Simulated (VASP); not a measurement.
# W8C8F: results and run times by method

The system is a slab of composition W8C8F. A run at the r²SCAN level (17 atoms, 2×2×1 k mesh) needed 28 min in VASP, with 1 MPI rank on an AMD EPYC (Zen 5).

Cell: 17 atoms, edges of 5.678, 5.678 and 15.183 Å, angles of 90°, 90° and 120°. Single point with forces and stress, computed with VASP 6.6.1. Settings: plane waves to 1010 eV with PAW (C_h, F_h, W_sv); a 4×4×1 k mesh; no spin polarisation. PBE took 56 min with 1 MPI rank on an Intel Xeon. Result: no gap, largest force 0.121 eV/Å.

Another structure of this composition: 17 atoms, edges of 5.787, 5.663 and 15.176 Å, angles of 90°. Single point with forces and stress, computed with VASP 6.6.1. Settings: plane waves to 580 eV with PAW (C, F, W_sv); a 2×2×1 k mesh; no spin polarisation. r²SCAN took 28 min with 1 MPI rank on an AMD EPYC (Zen 5). Result: no gap, largest force 3.100 eV/Å.

The forces show that the atoms are well away from equilibrium. The time of r²SCAN includes a first step with PBE, which took 8.4 min.

Each step of the r²SCAN run was launched with `mpirun -np 1 vasp_std > vasp.out`.

Each time is the wall time of a single run on a host shared with other jobs, which makes it rough. The 2×2×1 mesh is coarse, and a denser one would cost more. Results belong to these settings; their convergence is not shown here.
